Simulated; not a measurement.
# What PBE and CCSD(T) cost for C3H7B2Cl

C3H7B2Cl has 13 atoms, and is taken here as neutral and with spin multiplicity 1. A run at the CCSD(T)/def2-TZVPP level (295 basis functions) finished in 15 min, on 4 threads of an Arm Neoverse V1.

Neighbour distances include: C–Cl 1.82 Å, B–Cl 2.23 Å, C–C 1.35 to 1.48 Å, B–C 1.51 to 1.57 Å. Single points, run with an electronic-structure code. Each one ran with 4 threads of an Arm Neoverse V1.

| Method | Basis | Energy (hartree) | Correlation energy (hartree) | HOMO–LUMO gap (eV) | Dipole (D) | Wall time | Notes |
| --- | --- | --- | --- | --- | --- | --- | --- |
| PBE-D4 | def2-TZVPP (295 functions) | −628.01677 | – | 3.41 | 1.56 | 3.7 s | also forces |
| r²SCAN-D4 | def2-TZVPP (295 functions) | −628.30816 | – | 3.81 | 1.73 | 7.0 s | also forces |
| B3LYP-D4 | def2-TZVPP (295 functions) | −628.49539 | – | 4.98 | 1.70 | 7.5 s | also forces |
| PBE0-D4 | def2-TZVPP (295 functions) | −628.08197 | – | 5.37 | – | 4.3 s |  |
| ωB97X-V | def2-TZVPP (295 functions) | −628.33126 | – | 9.73 | – | 11 s |  |
| B2PLYP | def2-TZVPP (295 functions) | −628.14837 | – | – | – | 8.5 s | 10 frozen orbitals |
| MP2 | def2-QZVPP (565 functions) | −627.52902 | −0.94966 | – | – | 35 s | 10 frozen orbitals |
| CCSD(T) | def2-TZVPP (295 functions) | −627.54931 | −0.99018 | – | – | 15 min | 10 frozen orbitals |

At the same numerical settings on the same kind of machine, r²SCAN-D4/def2-TZVPP took about 1.9 times as long as PBE-D4/def2-TZVPP, and B3LYP-D4/def2-TZVPP about 2.0 times. No ratio to PBE-D4/def2-TZVPP is drawn for the other higher levels, since the runs differ in settings.

The CCSD(T)/def2-TZVPP run was launched with `dft run in.yaml --threads 4 --pin off --events-out ev --progress --plain --max-ram 10444MiB`.

Each time is the wall time of a single run on a host shared with other jobs, which makes it rough. The program was a development build of December 2026, and later builds may differ in speed. Unless noted, its times include a search for a lower state from other starts. Results belong to these settings; their convergence is not shown here.
